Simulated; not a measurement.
How long does r²SCAN take for WF6?

The system is a crystal of composition WF6. A run at the r²SCAN level (7 atoms, 6×6×4 k mesh) took 14 s, on 1 thread of an Intel Xeon Platinum 8375C (Ice Lake), building on an earlier run. Every run below took under a minute.

Cell: 7 atoms, space group P-31m, edges of 5.574, 5.574 and 5.346 Å, angles of 90°, 90° and 120°, 20.55 Å³ per atom. Single points, run with an electronic-structure code. Settings: a 6×6×4 k mesh; no spin polarisation; started from an earlier run. Each run used 1 thread of an Intel Xeon Platinum 8375C (Ice Lake).

Method  Basis        Gap (eV)  Wall time  Notes
PBE     PAW, 420 eV  5.17      15 s       also bands on a path
r²SCAN  PAW, 500 eV  5.59      14 s       also analysis of states

No ratio is drawn from the two times, since the runs differ in settings.

The r²SCAN run was launched with:
    dft run input.yaml --threads 1 --pin off --max-ram 2560MiB --backend cpu --events-out ev --progress --plain --runs-dir out

Times are wall-clock times, each measured once on a host shared with other jobs, which makes it rough. The program was a development build of December 2026, and later builds may differ in speed. Gaps are read on the k mesh, which can miss the band edges. The results hold for the settings shown, and need not be converged.
